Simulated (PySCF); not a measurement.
# C4H4N at 2 levels of theory: results, times and hardware

C4H4N has 9 atoms, and is taken here with a charge of +1 and with spin multiplicity 3, which need not be its ground state. A run at the PBE0-D3(BJ)/def2-TZVP level (179 basis functions) finished in 19 s in PySCF, on 1 thread of an Arm Neoverse N1. Every run below took under a minute.

Neighbour distances: C–N 1.34 to 1.38 Å, C–C 1.36 to 1.44 Å, N–H 1.02 Å, C–H 1.09 Å. Single points, run with PySCF 2.14.0 (with in-house routines). Settings: def2-TZVP (179 functions); unrestricted; density fitting. Each one ran with 1 thread of an Arm Neoverse N1.
- CAM-B3LYP-D3(BJ): 25 s; energy −209.13994 hartree
- PBE0-D3(BJ): 19 s; energy −209.00912 hartree

Times are wall-clock times, each measured once on a shared host, where other jobs can slow it. Results belong to these settings; their convergence is not shown here.
